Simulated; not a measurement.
# Si2N2H2 at 2 levels of theory: results, times and hardware

Si2N2H2 (SMILES N=[Si]=N[SiH]) has 6 atoms, and is taken here as neutral and with spin multiplicity 1. A run at the r²SCAN-D4/def2-SVP level (74 basis functions) finished in 1.9 s, on 1 thread of an Intel Xeon at 2.7 GHz.

Neighbour distances: Si–N 1.60 to 1.74 Å, Si–H 1.50 Å, N–H 1.01 Å. Single points, run with an electronic-structure code. Hardware for each run: 1 thread of an Intel Xeon at 2.7 GHz.

| Method | Basis | Energy (hartree) | HOMO–LUMO gap (eV) | Wall time | Notes |
| --- | --- | --- | --- | --- | --- |
| r²SCAN-D4 | def2-SVP (74 functions) | −689.22045 | 2.21 | 1.9 s | no search from other starts |
| HF | STO-3G (30 functions) | −679.64308 | – | 0.18 s |  |

No ratio is drawn from the two times, since the runs differ in settings.

The r²SCAN-D4/def2-SVP run was launched with `dft run input.yaml --threads 1 --pin off --max-ram 2610MiB --events-out events.jsonl --progress --plain --runs-dir runs`.

Each time is the wall time of a single run on a shared host, where other jobs can slow it. The times of the program are those of a development build of December 2026. Unless noted, its times include a search for a lower state from other starts. The results hold for the settings shown, and need not be converged.
